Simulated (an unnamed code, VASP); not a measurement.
# Timings for BaScH5: r²SCAN

The system is a crystal of composition BaScH5. A relaxation of cell and atoms at the r²SCAN+rVV10 level (7 atoms, 6×6×4 k mesh) took 13 min in VASP, with 1 MPI rank on an Intel Xeon Platinum 8559C (Emerald Rapids).

Starting cell: 7 atoms, space group P4/mmm, edges of 3.630, 3.630 and 5.890 Å, angles of 90°, 11.09 Å³ per atom. Relaxation of cell and atoms, run with VASP 6.6.1. Settings: plane waves to 550 eV with PAW (Ba_sv, H, Sc_sv); a 6×6×4 k mesh; no spin polarisation. r²SCAN+rVV10 took 13 min with 1 MPI rank on an Intel Xeon Platinum 8559C (Emerald Rapids). Result: relaxed volume 11.60 Å³/atom, no gap.

The time of r²SCAN+rVV10 includes a first relaxation with PBE, which took 2.5 min. A busy host probably lengthened the run of r²SCAN+rVV10.

Starting cell: 7 atoms, edges of 3.698, 3.648 and 5.907 Å, angles of 89°, 89.2° and 89.6°, 11.38 Å³ per atom. Relaxation of cell and atoms, run with the unnamed code. Further output: fields on a grid. Settings: plane waves to 420 eV with PAW; a 6×6×4 k mesh; no spin polarisation; PBEsol. Result: relaxed volume 11.11 Å³/atom, no gap.

Each step of the r²SCAN+rVV10 run was launched with `mpirun -np 1 vasp_std > vasp.out`.

Times are wall-clock times, each measured once on a shared host, where other jobs can slow it. The results hold for the settings shown, and need not be converged.
